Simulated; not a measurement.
# How long does ωB97X take for ZnSiNH4F?

ZnSiNH4F (SMILES [NH2][Zn][SiH2]F) has 8 atoms, and is taken here as neutral and with spin multiplicity 3, which need not be its ground state. A run at the ωB97X/x2c-TZVPPall level (224 basis functions) finished in 40 s, on 4 threads of an Arm Neoverse V2. Every run below took under five minutes.

Neighbour distances include: Zn–Si 2.36 Å, Zn–N 1.82 Å, Si–F 1.61 Å, Si–H 1.49 Å. Single points, computed with an electronic-structure code. Settings: unrestricted. Each run used 4 threads of an Arm Neoverse V2.

| Method | Basis | Energy (hartree) | Wall time |
| --- | --- | --- | --- |
| r²SCANh-D4 | def2-TZVPD (207 functions) | −2225.73664 | 62 s |
| ωB97X | x2c-TZVPPall (224 functions) | −2243.11527 | 40 s |

No ratio is drawn from the two times, since the runs differ in settings.

The ωB97X/x2c-TZVPPall run was launched with `dft run in.yaml --threads 4 --pin off --events-out ev --progress --plain --max-ram 10444MiB`.

Times are wall-clock times, each measured once on a host shared with other jobs, which makes it rough. The program was a development build of December 2026, and later builds may differ in speed. Unless noted, its times include a search for a lower state from other starts. The results hold for the settings shown, and need not be converged.
